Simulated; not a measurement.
# Ba8Zr8O23I: results and run times by method

The system is a supercell of composition Ba8Zr8O23I with a charge of +1 per cell. A run at the HSE06 level (40 atoms, 1×1×1 shifted k mesh) finished in 27 s, on one NVIDIA H100 GPU and 2 threads of an AMD EPYC 7R13 (Zen 3).

Cell: 40 atoms, edges of 8.362 Å, angles of 90°, 14.62 Å³ per atom. Single point with forces, populations and analysis of states, computed with an electronic-structure code. Settings: plane waves to 420 eV with PAW; a 1×1×1 shifted k mesh; no spin polarisation; symmetry off. HSE06 took 27 s on one NVIDIA H100 GPU and 2 threads of an AMD EPYC 7R13 (Zen 3). Result: gap 5.02 eV, largest force 0.455 eV/Å.

Starting cell: 40 atoms, edges of 8.362 Å, angles of 90°, 14.62 Å³ per atom. Its atoms' positions may differ from those above. Relaxation of the atoms, computed with an electronic-structure code. Further output: populations. Settings: plane waves to 420 eV with PAW; a 1×1×1 shifted k mesh; no spin polarisation; symmetry off. PBEsol took 39 s on one NVIDIA H100 GPU and 2 threads of an AMD EPYC 7R13 (Zen 3). Result: gap 3.55 eV.

The HSE06 run was launched with `dft run in.yaml --threads 2 --pin off --max-ram 30400MiB --runs-dir r --events-out ev --progress --plain --backend cuda --devices 0, --max-vram 18GiB`.

Times are wall-clock times, each measured once on a shared host, where other jobs can slow it. Other jobs may have used the GPU too. The program was a development build of December 2026, and later builds may differ in speed. Gaps lie between the cell's highest filled and lowest empty level on the k mesh. The 1×1×1 mesh is coarse, and a denser one would cost more. The results hold for the settings shown, and need not be converged.
